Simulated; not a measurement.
# Timings for Cs2H2: PBE, CCSD(T) and more

Cs2H2 has 4 atoms, and is taken here as neutral and with spin multiplicity 5, which need not be its ground state. A run at the CCSD(T)/def2-TZVPP level (100 basis functions) needed 6.5 s, on 4 threads of an Arm Neoverse V2, building on an earlier run. Every run below took under ten seconds.

No bond of normal length joins Cs, Cs, H and H, which come within 3.08 Å. Single points, run with an electronic-structure code. Settings: unrestricted; core potential; started from an earlier run. Each one ran with 4 threads of an Arm Neoverse V2.

| Method | Basis | Energy (hartree) | Correlation energy (hartree) | Wall time | Notes |
| --- | --- | --- | --- | --- | --- |
| LDA | def2-TZVP (70 functions) | −41.09573 | – | 0.50 s | no search from other starts |
| PBE-D4 | def2-TZVP (70 functions) | −41.31355 | – | 1.1 s | no search from other starts |
| B97M-V | def2-TZVP (70 functions) | −41.30094 | – | 6.5 s | no search from other starts |
| r²SCAN-D4 | def2-TZVP (70 functions) | −41.29587 | – | 2.1 s | no search from other starts |
| PBE0-D4 | def2-TZVP (70 functions) | −41.29913 | – | 3.6 s |  |
| r²SCAN0-D4 | def2-TZVP (70 functions) | −41.26496 | – | 1.9 s | no search from other starts |
| r²SCANh-D4 | def2-TZVP (70 functions) | −41.28366 | – | 1.9 s | no search from other starts |
| PBE-QIDH | def2-TZVP (70 functions) | −41.15040 | – | 1.4 s | no frozen orbitals; no search from other starts |
| MP2 | def2-TZVP (70 functions) | −40.90685 | −0.21037 | 0.20 s | no frozen orbitals; no search from other starts |
| RPA@PBE | def2-TZVP (70 functions) | −41.05259 | −0.36397 | 1.3 s | no frozen orbitals; no search from other starts |
| CCSD(T) | def2-TZVPP (100 functions) | −41.01478 | −0.31814 | 6.5 s | no frozen orbitals; no search from other starts |

No ratio to PBE-D4/def2-TZVP is drawn for the higher levels, because of different settings or a start from an earlier run.

The CCSD(T)/def2-TZVPP run was launched with `dft run in.yaml --threads 4 --pin off --events-out ev --progress --plain --max-ram 3916MiB`.

Times are wall-clock times, each measured once on a shared host, where other jobs can slow it. The times of the program are those of a development build of December 2026. Unless noted, its times include a search for a lower state from other starts. The results hold for the settings shown, and need not be converged.
